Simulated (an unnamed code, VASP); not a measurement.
# How long does r²SCAN take for BAs?

The system is a crystal of composition BAs. A relaxation of cell and atoms at the r²SCAN level (4 atoms, 9×9×4 k mesh) finished in 5.8 min in VASP, with 1 MPI rank on an AMD EPYC 7R13 (Zen 3).

Starting cell: 4 atoms, space group P-6m2, edges of 3.366, 3.366 and 7.995 Å, angles of 90°, 90° and 120°, 19.61 Å³ per atom. Relaxation of cell and atoms, run with VASP 6.6.1. Settings: plane waves to 600 eV with PAW (As, B); a 9×9×4 k mesh; no spin polarisation. r²SCAN took 5.8 min with 1 MPI rank on an AMD EPYC 7R13 (Zen 3). Result: relaxed volume 19.64 Å³/atom, gap 0.83 eV.

The time of r²SCAN includes a first step with PBE, which took 23 s.

Starting cell: 2 atoms, space group P-6m2, edges of 3.116, 3.116 and 3.041 Å, angles of 90°, 90° and 120°, 12.79 Å³ per atom. Relaxation of cell and atoms, computed with the unnamed code. Further output: fields on a grid. Settings: plane waves to 420 eV with PAW; a 24×24×18 k mesh; no spin polarisation. PBE result: relaxed volume 12.81 Å³/atom, no gap.

Each step of the r²SCAN run was launched with `mpirun -np 1 vasp_std > vasp.out`.

Times are wall-clock times, each measured once on a host shared with other jobs, which makes it rough. The unnamed code was a development build of December 2026. Gaps are read on the k mesh, which can miss the band edges. The results hold for the settings shown, and need not be converged.
